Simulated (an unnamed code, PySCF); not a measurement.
# GaHOBrCl: results and run times by method

GaHOBrCl (SMILES [OH][Ga]([Cl])[Br]) has 5 atoms, and is taken here as neutral and with spin multiplicity 1. A run at the PBE0/def2-TZVP level (170 basis functions) took 2.1 min in PySCF, on 1 thread of an Intel Xeon at 2.7 GHz.

Neighbour distances: Ga–Br 2.27 Å, Ga–Cl 2.11 Å, Ga–O 1.77 Å, O–H 0.96 Å. Single points with forces, run with PySCF 2.14.0. Each run used 1 thread of an Intel Xeon at 2.7 GHz.

| Method | Basis | Energy (hartree) | HOMO–LUMO gap (eV) | Dipole (D) | Wall time |
| --- | --- | --- | --- | --- | --- |
| BP86 | def2-SVPD (137 functions) | −5035.01343 | 4.86 | 1.56 | 68 s |
| HF | def2-SVP (101 functions) | −5029.99645 | 13.84 | 1.75 | 12 s |
| B3LYP | 6-31G* (98 functions) | −5034.64717 | 6.49 | 1.80 | 58 s |
| PBE0 | def2-SVP (101 functions) | −5033.63710 | 7.28 | 1.69 | 38 s |
| PBE0 | def2-TZVP (170 functions) | −5034.45064 | 7.24 | 1.58 | 2.1 min |

With matching settings and hardware, PBE0/def2-SVP took about 3.1 times as long as HF/def2-SVP. No ratio to HF/def2-SVP is drawn for B3LYP/6-31G* or PBE0/def2-TZVP, since the runs differ in settings.

Neighbour distances at the start: Ga–Br 2.29 Å, Ga–Cl 2.14 Å, Ga–O 1.79 Å, O–H 0.98 Å. Geometry optimisations, run with the unnamed code. Settings: def2-TZVP (170 functions).

| Method | Energy (hartree) | Dipole (D) |
| --- | --- | --- |
| HF | −5030.81694 | 1.66 |
| PBE0-D4 | −5034.45513 | 1.58 |

The PBE0/def2-TZVP run was launched with `OMP_NUM_THREADS=1 python run.py`.

Each time is the wall time of a single run on a shared host, where other jobs can slow it. Results belong to these settings; their convergence is not shown here.
